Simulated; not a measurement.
Timings for C2H4Ag: PBE, CCSD(T) and more

C2H4Ag has 7 atoms, and is taken here with a charge of +1 and with spin multiplicity 1. A run at the CCSD(T)/def2-TZVPPD level (198 basis functions) finished in 20 s, on 4 threads of an Arm Neoverse V2. Every run below took under a minute.

Neighbour distances: Ag–C 2.33 Å, C–C 1.36 Å, C–H 1.09 Å. Single points, computed with an electronic-structure code. Settings: core potential. Each one ran with 4 threads of an Arm Neoverse V2.

Method     Basis                        Energy (hartree)  Correlation energy (hartree)  Wall time  Notes
BLYP-D4    def2-TZVPPD (198 functions)  −225.29729        –                             1.4 s
PBE-D4     def2-TZVPPD (198 functions)  −225.26464        –                             1.2 s
B97M-V     def2-TZVPPD (198 functions)  −225.35578        –                             6.0 s
r²SCAN-D4  def2-TZVPPD (198 functions)  −225.36125        –                             2.5 s
B3LYP-D4   def2-TZVPPD (198 functions)  −225.42776        –                             1.7 s
HSE06-D4   def2-TZVPPD (198 functions)  −225.25693        –                             1.6 s
ωB97M-V    def2-TZVPPD (198 functions)  −225.25632        –                             5.5 s
B2PLYP     def2-TZVPPD (198 functions)  −225.20685        –                             3.0 s      2 frozen orbitals
MP2        def2-QZVPPD (346 functions)  −225.06671        −1.08316                      9.0 s      2 frozen orbitals
CCSD(T)    def2-TZVPPD (198 functions)  −224.98625        −1.00752                      20 s       2 frozen orbitals

At the same numerical settings on the same kind of machine, ωB97M-V/def2-TZVPPD took about 4.4 times as long as PBE-D4/def2-TZVPPD, B2PLYP/def2-TZVPPD about 2.4 times and CCSD(T)/def2-TZVPPD about 16 times. No ratio to PBE-D4/def2-TZVPPD is drawn for MP2/def2-QZVPPD, since the runs differ in settings.

The CCSD(T)/def2-TZVPPD run was launched with:
    dft run in.yaml --threads 4 --pin off --events-out ev --progress --plain --max-ram 9574MiB

Times are wall-clock times, each measured once on a shared host, where other jobs can slow it. The program was a development build of December 2026, and later builds may differ in speed. Unless noted, its times include a search for a lower state from other starts. The results hold for the settings shown, and need not be converged.
